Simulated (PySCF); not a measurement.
# C5H9FO: results and run times by method

C5H9FO (SMILES CC(C)OC=CF) has 16 atoms, and is taken here as neutral and with spin multiplicity 1. An NMR calculation at the PBE0/pcSseg-1 level (164 basis functions) needed 30 s in PySCF, on 1 thread of an Arm Neoverse N1.

Neighbour distances: C–F 1.35 Å, C–O 1.34 to 1.43 Å, C–C 1.33 to 1.53 Å, C–H 1.08 to 1.10 Å. NMR calculations, computed with PySCF 2.14.0 (with in-house routines). Settings: pcSseg-1 (164 functions); density fitting. Hardware for each run: 1 thread of an Arm Neoverse N1.

| Method | Mean C shielding (ppm) | Mean H shielding (ppm) | HOMO–LUMO gap (eV) | Wall time | Notes |
| --- | --- | --- | --- | --- | --- |
| LC-ωPBE | 108.6 | 28.97 | 12.44 | 51 s | also field gradients |
| PBE0 | 105.7 | 28.90 | 7.44 | 30 s | also field gradients |
| ωB97X | 108.0 | 29.00 | 11.99 | 36 s |  |

No ratio to LC-ωPBE is drawn for PBE0 or ωB97X, since the runs differ in settings.

Each time is the wall time of a single run on a host shared with other jobs, which makes it rough. The results hold for the settings shown, and need not be converged.
